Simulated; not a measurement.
# What LDA and CCSD(T) cost for AlSiAsH5Cl

AlSiAsH5Cl (SMILES [AlH2][SiH](Cl)[AsH2]) has 9 atoms, and is taken here as neutral and with spin multiplicity 1. A run at the CCSD(T)/def2-TZVPP level (244 basis functions) took 1.7 min, on 4 threads of an AMD EPYC 7B13 (Zen 3). Every run below took under five minutes.

Neighbour distances include: Si–As 2.37 Å, Si–Cl 2.08 Å, Al–Si 2.46 Å, As–H 1.52 Å. Single points, run with an electronic-structure code. Hardware for each run: 4 threads of an AMD EPYC 7B13 (Zen 3).

| Method | Basis | Energy (hartree) | Correlation energy (hartree) | HOMO–LUMO gap (eV) | Dipole (D) | Wall time | Notes |
| --- | --- | --- | --- | --- | --- | --- | --- |
| LDA | def2-TZVPP (244 functions) | −3224.04110 | – | 2.95 | – | 1.2 s |  |
| BLYP-D4 | def2-TZVPP (244 functions) | −3231.12293 | – | 3.05 | – | 1.8 s |  |
| B97M-V | def2-TZVPP (244 functions) | −3230.41317 | – | 3.42 | – | 7.0 s |  |
| r²SCAN-D4 | def2-TZVPP (244 functions) | −3230.97795 | – | 3.55 | 0.96 | 3.9 s | also forces |
| BHLYP-D4 | def2-TZVPP (244 functions) | −3231.06689 | – | 6.52 | – | 3.3 s |  |
| HSE06-D4 | def2-TZVPP (244 functions) | −3230.39726 | – | 4.09 | – | 3.6 s |  |
| PBE0-D4 | def2-TZVPP (244 functions) | −3230.41673 | – | 4.84 | – | 3.4 s |  |
| B2PLYP | def2-TZVPP (244 functions) | −3230.32280 | – | – | – | 4.9 s | 24 frozen orbitals |
| MP2 | def2-QZVPP (449 functions) | −3228.58695 | −0.98129 | – | – | 18 s | 24 frozen orbitals |
| RPA@PBE | def2-TZVPP (244 functions) | −3228.61464 | −1.14949 | – | – | 3.8 s | 24 frozen orbitals |
| CCSD(T) | def2-TZVPP (244 functions) | −3228.27920 | −0.74734 | – | – | 1.7 min | 24 frozen orbitals |

With matching settings and hardware, B2PLYP/def2-TZVPP took about 3.9 times as long as LDA/def2-TZVPP, RPA@PBE/def2-TZVPP about 3.0 times and CCSD(T)/def2-TZVPP about 80 times. No ratio to LDA/def2-TZVPP is drawn for r²SCAN-D4/def2-TZVPP or MP2/def2-QZVPP, since the runs differ in settings.

The CCSD(T)/def2-TZVPP run was launched with `dft run in.yaml --threads 4 --pin off --events-out ev --progress --plain --max-ram 10444MiB`.

Each time is the wall time of a single run on a host shared with other jobs, which makes it rough. The times of the program are those of a development build of December 2026. Unless noted, its times include a search for a lower state from other starts. Results belong to these settings; their convergence is not shown here.
